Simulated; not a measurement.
# In6N6H18: results and run times by method

In6N6H18 has 30 atoms, and is taken here as neutral and with spin multiplicity 1. A run at the PBE0-D4/def2-TZVP level (594 basis functions) needed 7.0 s, on one NVIDIA H100 GPU and 2 threads of an AMD EPYC 7R13 (Zen 3), building on an earlier run.

Neighbour distances: In–N 2.13 to 2.24 Å, In–H 1.74 to 1.78 Å, N–H 1.03 to 1.04 Å. Single points, computed with an electronic-structure code. Settings: def2-TZVP (594 functions); no search from other starts; density fitting; core potential; started from an earlier run. Each run used one NVIDIA H100 GPU and 2 threads of an AMD EPYC 7R13 (Zen 3).
- PBE-D4 (also forces): 4.2 s; energy −1480.10336 hartree, HOMO–LUMO gap 4.05 eV, dipole 6.67 D
- r²SCAN-D4: 4.9 s; energy −1480.74677 hartree, HOMO–LUMO gap 4.58 eV
- PBE0-D4 (also forces): 7.0 s; energy −1480.12053 hartree, HOMO–LUMO gap 6.01 eV, dipole 6.88 D

No ratio to PBE-D4 is drawn for r²SCAN-D4 or PBE0-D4, because of different settings or a start from an earlier run.

The PBE0-D4 run was launched with `dft run in.yaml --threads 2 --pin off --events-out ev --progress --plain --max-ram 20480MiB --backend cuda --devices 0, --max-vram 18GiB`.

Times are wall-clock times, each measured once on a shared host, where other jobs can slow it. Other jobs may have used the GPU too. The times of the program are those of a development build of December 2026. Results belong to these settings; their convergence is not shown here.
